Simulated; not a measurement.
The cost of calculations on Cu2O

Cu2O has 3 atoms, and is taken here as neutral and with spin multiplicity 3, which need not be its ground state. A run at the CCSD(T)/def2-TZVPP level (159 basis functions) needed 42 s, on 2 threads of an Arm Neoverse V1, building on an earlier run.

Neighbour distances: Cu–Cu 2.43 Å, Cu–O 1.81 Å. Single points, computed with an electronic-structure code. Settings: unrestricted; no search from other starts; started from an earlier run. Each one ran with 2 threads of an Arm Neoverse V1.

Method      Basis                       Energy (hartree)  Correlation energy (hartree)  Wall time  Notes
BLYP-D4     def2-TZVP (121 functions)   −3356.45169       –                             5.5 s
PBE-D4      def2-TZVP (121 functions)   −3355.69274       –                             5.5 s
r²SCAN-D4   def2-TZVP (121 functions)   −3356.18145       –                             12 s
HF          def2-TZVP (121 functions)   −3352.68869       –                             3.1 s
LC-ωPBE     def2-TZVP (121 functions)   −3355.74155       –                             10 s
r²SCAN0-D4  def2-TZVP (121 functions)   −3356.04261       –                             14 s
ωB97X-V     def2-TZVP (121 functions)   −3355.85996       –                             19 s
B2PLYP      def2-TZVP (121 functions)   −3355.57164       –                             8.5 s      19 frozen orbitals
MP2         def2-TZVP (121 functions)   −3353.74095       −1.05225                      3.4 s      19 frozen orbitals
RPA@PBE     def2-TZVP (121 functions)   −3353.98744       −1.47394                      6.0 s      19 frozen orbitals
CCSD(T)     def2-TZVPP (159 functions)  −3353.83730       −1.14273                      42 s       19 frozen orbitals

No ratio to PBE-D4/def2-TZVP is drawn for the higher levels, because of different settings or a start from an earlier run. The T1 diagnostic reaches 0.050, so coupled cluster is less dependable here than usual.

The CCSD(T)/def2-TZVPP run was launched with:
    dft run in.yaml --threads 2 --pin off --events-out ev --progress --plain --max-ram 4352MiB

Times are wall-clock times, each measured once on a shared host, where other jobs can slow it. The program was a development build of December 2026, and later builds may differ in speed. Results belong to these settings; their convergence is not shown here.
